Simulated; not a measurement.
# The cost of calculations on Ge36Se35

The system is a supercell of composition Ge36Se35 with a charge of +1 per cell. A run at the HSE06 level (71 atoms, 1×1×1 shifted k mesh) took 2.1 min, on one NVIDIA H100 GPU and 4 threads of an AMD EPYC 7R13 (Zen 3), building on an earlier run. Every run below took under five minutes.

Cell: 71 atoms, edges of 11.219, 11.653 and 13.569 Å, angles of 90°, 24.99 Å³ per atom. Single points with forces, run with an electronic-structure code. Settings: spin-polarised; total moment held. Each run used one NVIDIA H100 GPU and 4 threads of an AMD EPYC 7R13 (Zen 3).
- PBE (plane waves to 420 eV with PAW (an earlier set); 2×2×2 shifted mesh; started from an earlier run; also populations, field gradients and analysis of states): 44 s; gap 0.27 eV, largest force 0.094 eV/Å, net moment 1.00 μB
- r²SCAN (plane waves to 500 eV with PAW (an earlier set); 1×1×1 shifted mesh): 7.7 s; gap 0.54 eV, largest force 0.299 eV/Å, net moment 1.00 μB
- HSE06 (plane waves to 420 eV with PAW (an earlier set); 1×1×1 shifted mesh; started from an earlier run; also populations, field gradients and analysis of states): 2.1 min; largest force 0.270 eV/Å

No ratio to PBE is drawn for r²SCAN or HSE06, since the runs differ in settings. At one k point in this cell, the results of HSE06 may be off.

Times are wall-clock times, each measured once on a shared host, where other jobs can slow it. Other jobs may have used the GPU too. The program was a development build of December 2026, and later builds may differ in speed. With spin, its times can include a search for a lower state. Gaps lie between the cell's highest filled and lowest empty level on the k mesh. The results hold for the settings shown, and need not be converged.
